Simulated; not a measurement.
# Sn4Ge at 3 levels of theory: results, times and hardware

Sn4Ge has 5 atoms, and is taken here as neutral and with spin multiplicity 1. A run at the PBE0-D4/def2-TZVPD level (278 basis functions) took 15 s, on 4 threads of an Arm Neoverse V2.

Neighbour distances: Sn–Sn 3.00 to 3.19 Å, Sn–Ge 2.63 to 2.87 Å. Single points, computed with an electronic-structure code. Settings: def2-TZVPD (278 functions); no search from other starts; core potential. Each run used 4 threads of an Arm Neoverse V2.

| Method | Energy (hartree) | HOMO–LUMO gap (eV) | Wall time | Notes |
| --- | --- | --- | --- | --- |
| PBE-D4 | −2934.06204 | – | 16 s | started from an earlier run |
| r²SCAN-D4 | −2934.66587 | 0.09 | 13 s | started from an earlier run |
| PBE0-D4 | −2934.12817 | 1.27 | 15 s |  |

No ratio to PBE-D4 is drawn for r²SCAN-D4 or PBE0-D4, because of different settings or a start from an earlier run.

The PBE0-D4 run was launched with `dft run in.yaml --threads 4 --pin off --events-out ev --progress --plain --max-ram 4787MiB`.

Each time is the wall time of a single run on a host shared with other jobs, which makes it rough. The program was a development build of December 2026, and later builds may differ in speed. The results hold for the settings shown, and need not be converged.
